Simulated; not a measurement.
# What PBE and PBE0 cost for BPH3F3

BPH3F3 has 8 atoms, and is taken here as neutral and with spin multiplicity 3, which need not be its ground state. A run at the PBE0-D4/def2-TZVP level (179 basis functions) took 32 s, on 4 threads of an Intel Xeon at 2.5 GHz. Every run below took under a minute.

Neighbour distances: P–F 1.58 Å, B–P 1.86 Å, B–H 1.22 Å. Single points, computed with an electronic-structure code. Settings: def2-TZVP (179 functions); unrestricted; no search from other starts. Hardware for each run: 4 threads of an Intel Xeon at 2.5 GHz.
- PBE-D4 (started from an earlier run): 18 s; energy −667.05408 hartree
- r²SCAN-D4 (started from an earlier run): 35 s; energy −667.37072 hartree
- PBE0-D4: 32 s; energy −667.07609 hartree

No ratio to PBE-D4 is drawn for r²SCAN-D4 or PBE0-D4, because of different settings or a start from an earlier run.

The PBE0-D4 run was launched with `dft run in.yaml --threads 4 --pin off --events-out ev --progress --plain --max-ram 3916MiB`.

Times are wall-clock times, each measured once on a host shared with other jobs, which makes it rough. The times of the program are those of a development build of December 2026. Results belong to these settings; their convergence is not shown here.
